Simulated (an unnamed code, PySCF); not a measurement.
What r²SCAN and CCSD(T) cost for C3H11NOSi2

C3H11NOSi2 (SMILES NC[SiH]1CC[SiH2]O1) has 18 atoms, and is taken here as neutral and with spin multiplicity 1. A run at the CCSD(T)/def2-SVP level (161 basis functions) needed 47 s in the unnamed code, on 4 threads of an Arm Neoverse V1.

Neighbour distances include: Si–O 1.68 to 1.69 Å, Si–C 1.89 to 1.91 Å, C–N 1.47 Å, C–C 1.56 Å. Single points, computed with the unnamed code. Each one ran with 4 threads of an Arm Neoverse V1.

Method   Basis                       Energy (hartree)  Correlation energy (hartree)  Wall time  Notes
MP2      def2-TZVPP (393 functions)  −828.61488        −1.20844                      13 s       15 frozen orbitals
CCSD(T)  def2-SVP (161 functions)    −827.97914        −1.07724                      47 s       15 frozen orbitals

No cost ratio is given, since the runs differ in settings.

Another geometry was used too. Neighbour distances include: Si–O 1.68 to 1.69 Å, Si–C 1.88 to 1.90 Å, C–N 1.46 Å, C–C 1.55 Å. NMR calculation, run with PySCF 2.14.0 (with in-house routines). Settings: pcSseg-1 (188 functions); density fitting; continuum solvent, methanol; PBE0. Result: mean C shielding 169.4 ppm, mean H shielding 29.10 ppm, HOMO–LUMO gap 7.00 eV.

Another geometry was used too. Neighbour distances include: Si–O 1.64 Å, Si–C 1.90 to 1.91 Å, C–N 1.46 Å, C–C 1.54 Å. Single point, computed with the unnamed code. Settings: def2-SVP (161 functions); no search from other starts. r²SCAN-D4 took 2.8 s on 4 threads of an Arm Neoverse V1. Result: energy −829.41497 hartree.

The CCSD(T)/def2-SVP run was launched with:
    dft run input.yaml --threads 4 --pin off --max-ram 7830MiB --events-out events.jsonl --progress --plain --runs-dir runs

Each time is the wall time of a single run on a host shared with other jobs, which makes it rough. The times of the unnamed code are those of a development build of December 2026. Unless noted, its times include a search for a lower state from other starts. Results belong to these settings; their convergence is not shown here.
